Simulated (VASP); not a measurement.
# Timings for Be8Zn4O12: PBEsol and HSE06

The system is an interface cell of composition Be8Zn4O12. A run at the HSE06 level (24 atoms, 3×4×1 k mesh) finished in 31 min in VASP, on one NVIDIA H100 GPU and 4 MPI ranks on an AMD EPYC 7R13 (Zen 3).

Cell: 24 atoms, edges of 5.215, 3.230 and 13.675 Å, angles of 90°. Single points with forces and stress, computed with VASP 6.6.1. Settings: plane waves to 520 eV with PAW (Be, O, Zn); no spin polarisation.

| Method | k mesh | Gap (eV) | Largest force (eV/Å) | Wall time | Hardware | Notes |
| --- | --- | --- | --- | --- | --- | --- |
| PBEsol | 4×6×1 | 2.22 | 0.048 | 9.3 min | 1 MPI rank, AMD EPYC (Zen 3) |  |
| HSE06 | 3×4×1 | 4.03 | 0.220 | 31 min | 1 × NVIDIA H100 + 4 MPI ranks, AMD EPYC 7R13 (Zen 3) | PRECFOCK = Fast; also fields on a grid |

No ratio is drawn from the two times, since the runs differ in hardware and settings. The time of HSE06 includes a first step with PBE, which took 84 s. A busy host probably lengthened the run of HSE06.

Each step of the HSE06 run was launched with `mpirun -np 4 vasp_std > vasp.out`.

Each time is the wall time of a single run on a shared host, where other jobs can slow it. Other jobs may have used the GPU too. Gaps lie between the cell's highest filled and lowest empty level on the k mesh. The results hold for the settings shown, and need not be converged.
